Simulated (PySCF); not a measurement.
How long does ωB97X take for C4N4Pb?

C4N4Pb has 9 atoms, and is taken here as neutral and with spin multiplicity 1. A run at the ωB97X level (138 basis functions) needed 9.6 s in PySCF, on 4 threads of an Arm Neoverse V2, building on an earlier run. Every run below took under ten seconds.

Neighbour distances: Pb–C 2.15 Å, C–N 1.16 Å. Single points with forces, run with PySCF 2.14.0. Settings: Pb def2-SVP with ECP60, C def2-SVP, N def2-SVP (138 functions); density fitting; started from an earlier run. Each run used 4 threads of an Arm Neoverse V2.

Method  Energy (hartree)  HOMO–LUMO gap (eV)  Wall time
BLYP    −563.74856        4.77                6.3 s
PBE     −563.44940        4.85                6.3 s
r²SCAN  −563.71617        5.33                9.1 s
ωB97X   −563.77594        12.14               9.6 s

No ratio to PBE is drawn for r²SCAN or ωB97X, because of a start from an earlier run.

The ωB97X run was launched with:
    OMP_NUM_THREADS=4 python run.py

Times are wall-clock times, each measured once on a host shared with other jobs, which makes it rough. Results belong to these settings; their convergence is not shown here.
